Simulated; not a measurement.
# What PBEsol and HSE06 cost for Ca8Ti8O23

The system is a supercell of composition Ca8Ti8O23 with a charge of +2 per cell. A run at the HSE06 level (39 atoms, 1×1×1 shifted k mesh) needed 6.7 s, on one NVIDIA GB200 GPU and 8 threads of an Arm Neoverse V2. Every run below took under five minutes.

Cell: 39 atoms, edges of 7.683 Å, angles of 90°, 11.63 Å³ per atom. Single point with forces, populations and analysis of states, run with an electronic-structure code. Settings: plane waves to 420 eV with PAW; a 1×1×1 shifted k mesh; no spin polarisation; symmetry off. HSE06 took 6.7 s on one NVIDIA GB200 GPU and 8 threads of an Arm Neoverse V2. Result: gap 4.35 eV, largest force 0.246 eV/Å.

Starting cell: 39 atoms, edges of 7.683 Å, angles of 90°, 11.63 Å³ per atom. Its atoms' positions may differ from those above. Relaxation of the atoms, run with an electronic-structure code. Further output: populations. Settings: plane waves to 420 eV with PAW; a 1×1×1 shifted k mesh; spin-polarised; symmetry off. PBEsol took 85 s on 7 threads of an Arm Neoverse V2. Result: gap 2.80 eV.

The HSE06 run was launched with `dft run in.yaml --threads 8 --pin off --max-ram 118750MiB --runs-dir r --events-out ev --progress --plain --backend cuda --devices 0, --max-vram 170GiB`.

Times are wall-clock times, each measured once on a shared host, where other jobs can slow it. Other jobs may have used the GPU too. The program was a development build of December 2026, and later builds may differ in speed. With spin, its times can include a search for a lower state. Gaps lie between the cell's highest filled and lowest empty level on the k mesh. The 1×1×1 mesh is coarse, and a denser one would cost more. Some runs may not have reached the lowest state. Results belong to these settings; their convergence is not shown here.
